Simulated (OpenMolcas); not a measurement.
# C2H3NO at 5 levels of theory: results, times and hardware

C2H3NO (SMILES N#CCO) has 7 atoms, and is taken here as neutral and with spin multiplicity 1. A run at the PBE0/def2-SVP level (71 basis functions) finished in 22 s in OpenMolcas, on 1 thread of an Arm Neoverse V1. Every run below took under a minute.

Neighbour distances include: C–O 1.41 Å, C–N 1.14 Å, C–C 1.45 Å, O–H 0.96 Å. Single points with forces, computed with OpenMolcas 26.06. Hardware for each run: 1 thread of an Arm Neoverse V1.
- PBE (6-31G**, 71 functions): 23 s; energy −207.70820 hartree, HOMO–LUMO gap 6.09 eV, dipole 2.63 D
- TPSS (def2-SVP, 71 functions): 33 s; energy −207.82711 hartree, HOMO–LUMO gap 6.38 eV, dipole 2.61 D
- HF (def2-SVP, 71 functions): 5.1 s; energy −206.60821 hartree, HOMO–LUMO gap 16.77 eV, dipole 2.80 D
- B3LYP (6-31G*, 66 functions; Cartesian functions): 21 s; energy −207.94950 hartree, HOMO–LUMO gap 8.43 eV, dipole 2.63 D
- PBE0 (def2-SVP, 71 functions): 22 s; energy −207.56083 hartree, HOMO–LUMO gap 8.94 eV, dipole 2.65 D

With matching settings and hardware, PBE0/def2-SVP took about 0.65 times as long as TPSS/def2-SVP. A ratio under one can come from fewer iterations or a quieter host. No ratio to TPSS/def2-SVP is drawn for B3LYP/6-31G*, since the runs differ in settings.

The PBE0/def2-SVP run was launched with `pymolcas job.input > job.log`.

Times are wall-clock times, each measured once on a host shared with other jobs, which makes it rough. The results hold for the settings shown, and need not be converged.
